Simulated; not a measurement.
# What PBE and MP2 cost for GaAlAs2

GaAlAs2 has 4 atoms, and is taken here as neutral and with spin multiplicity 5, which need not be its ground state. A run at the MP2/def2-TZVP level (181 basis functions) needed 8.5 s, on 4 threads of an Arm Neoverse V2, building on an earlier run. Every run below took under a minute.

Neighbour distances: As–As 2.33 Å, Ga–As 2.88 Å, Al–As 2.53 Å, Ga–Al 2.77 Å. Single points, computed with an electronic-structure code. Settings: unrestricted; no search from other starts. Hardware for each run: 4 threads of an Arm Neoverse V2.

| Method | Basis | Energy (hartree) | Correlation energy (hartree) | Wall time | Notes |
| --- | --- | --- | --- | --- | --- |
| PBE-D4 | def2-TZVP (181 functions) | −6637.94824 | – | 4.1 s | started from an earlier run |
| r²SCAN-D4 | def2-TZVP (181 functions) | −6638.97474 | – | 13 s | started from an earlier run |
| HF | 6-31G (94 functions) | −6632.48246 | – | 2.5 s |  |
| B3LYP-D4 | def2-TZVP (181 functions) | −6639.17819 | – | 8.5 s | started from an earlier run |
| LC-ωPBE | def2-TZVP (181 functions) | −6638.04056 | – | 14 s | started from an earlier run |
| PBE0-D4 | def2-TZVP (181 functions) | −6638.12644 | – | 9.0 s | started from an earlier run |
| MP2 | def2-TZVP (181 functions) | −6634.31718 | −0.74758 | 8.5 s | 32 frozen orbitals; started from an earlier run |

No ratio to PBE-D4/def2-TZVP is drawn for the higher levels, because of a start from an earlier run.

The MP2/def2-TZVP run was launched with `dft run in.yaml --threads 4 --pin off --events-out ev --progress --plain --max-ram 4787MiB`.

Each time is the wall time of a single run on a host shared with other jobs, which makes it rough. The times of the program are those of a development build of December 2026. Results belong to these settings; their convergence is not shown here.
